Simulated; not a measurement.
C2HLiSn at 2 levels of theory: results, times and hardware

C2HLiSn (SMILES [Sn][C]1[Li][CH]1) has 5 atoms, and is taken here as neutral and with spin multiplicity 3, which need not be its ground state. A run at the r²SCAN-D4/def2-SVP level (68 basis functions) finished in 6.9 s, on 1 thread of an Intel Xeon at 2.5 GHz (Skylake/Cascade Lake).

Neighbour distances: Sn–C 2.08 Å, C–C 1.27 Å, Li–C 1.96 to 2.25 Å, C–H 1.07 Å. Single points, computed with an electronic-structure code. Settings: unrestricted. Hardware for each run: 1 thread of an Intel Xeon at 2.5 GHz (Skylake/Cascade Lake).

Method     Basis                    Energy (hartree)  Wall time  Notes
r²SCAN-D4  def2-SVP (68 functions)  −298.51135        6.9 s      no search from other starts; core potential
HF         STO-3G (43 functions)    −6045.88921       20 s

No ratio is drawn from the two times, since the runs differ in settings. ⟨S²⟩ of the unrestricted determinant reaches 2.46, against 2.00 for a pure spin state. A busy host probably lengthened the run of HF/STO-3G.

The r²SCAN-D4/def2-SVP run was launched with:
    dft run input.yaml --threads 1 --pin off --max-ram 2610MiB --events-out events.jsonl --progress --plain --runs-dir runs

Each time is the wall time of a single run on a shared host, where other jobs can slow it. The program was a development build of December 2026, and later builds may differ in speed. Unless noted, its times include a search for a lower state from other starts. The results hold for the settings shown, and need not be converged.
